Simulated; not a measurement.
# What r²SCAN and CCSD(T) cost for C4H10BN

C4H10BN (SMILES CB(N)C1CC1) has 16 atoms, and is taken here as neutral and with spin multiplicity 1. A run at the CCSD(T)/def2-SVP level (134 basis functions) finished in 18 s, on 4 threads of an Arm Neoverse V1. Every run below took under a minute.

Neighbour distances include: C–C 1.49 to 1.52 Å, B–N 1.40 Å, B–C 1.57 to 1.58 Å, N–H 1.01 Å. Single points, computed with an electronic-structure code. Hardware for each run: 4 threads of an Arm Neoverse V1.
- MP2 (def2-TZVPP, 326 functions; 6 frozen orbitals): 6.0 s; energy −237.54854 hartree, correlation energy −0.99967 hartree
- CCSD(T) (def2-SVP, 134 functions; 6 frozen orbitals): 18 s; energy −237.20094 hartree, correlation energy −0.91053 hartree

No cost ratio is given, since the runs differ in settings.

Another geometry was used too. Neighbour distances include: C–C 1.49 to 1.51 Å, B–N 1.39 Å, B–C 1.57 to 1.59 Å, N–H 1.01 Å. Single point, run with an electronic-structure code. Settings: def2-SVP (134 functions); no search from other starts. r²SCAN-D4 took 1.5 s on 4 threads of an Arm Neoverse V1. Result: energy −237.75787 hartree.

The CCSD(T)/def2-SVP run was launched with `dft run input.yaml --threads 4 --pin off --max-ram 7830MiB --events-out events.jsonl --progress --plain --runs-dir runs`.

Each time is the wall time of a single run on a shared host, where other jobs can slow it. The program was a development build of December 2026, and later builds may differ in speed. Unless noted, its times include a search for a lower state from other starts. The results hold for the settings shown, and need not be converged.
